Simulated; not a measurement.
# The cost of calculations on C4H5GeNOS

C4H5GeNOS (SMILES O=Cc1cn[c]([GeH3])s1) has 13 atoms, and is taken here as neutral and with spin multiplicity 1. A run at the CCSD(T)/def2-SVP level (159 basis functions) needed 2.6 min, on 2 threads of an Intel Xeon at 2.5 GHz (Skylake/Cascade Lake). Every run below took under five minutes.

Neighbour distances include: Ge–C 1.96 Å, C–S 1.74 to 1.75 Å, C–O 1.21 Å, C–N 1.31 to 1.36 Å. Single points, run with an electronic-structure code. Each one ran with 2 threads of an Intel Xeon at 2.5 GHz (Skylake/Cascade Lake).
- MP2 (def2-TZVPP, 346 functions; 20 frozen orbitals): 53 s; energy −2758.16303 hartree, correlation energy −1.48403 hartree
- CCSD(T) (def2-SVP, 159 functions; 20 frozen orbitals): 2.6 min; energy −2757.25556 hartree, correlation energy −1.30745 hartree

No cost ratio is given, since the runs differ in settings.

Another geometry was used too. Neighbour distances include: Ge–C 1.94 Å, C–S 1.73 Å, C–O 1.20 Å, C–N 1.30 to 1.34 Å. Single point, computed with an electronic-structure code. Settings: def2-SVP (159 functions); no search from other starts. r²SCAN-D4 took 6.9 s on 2 threads of an Intel Xeon at 2.5 GHz (Skylake/Cascade Lake). Result: energy −2759.79664 hartree, HOMO–LUMO gap 3.20 eV.

The CCSD(T)/def2-SVP run was launched with `dft run input.yaml --threads 2 --pin off --max-ram 5220MiB --events-out events.jsonl --progress --plain --runs-dir runs`.

Times are wall-clock times, each measured once on a host shared with other jobs, which makes it rough. The times of the program are those of a development build of December 2026. Unless noted, its times include a search for a lower state from other starts. Results belong to these settings; their convergence is not shown here.
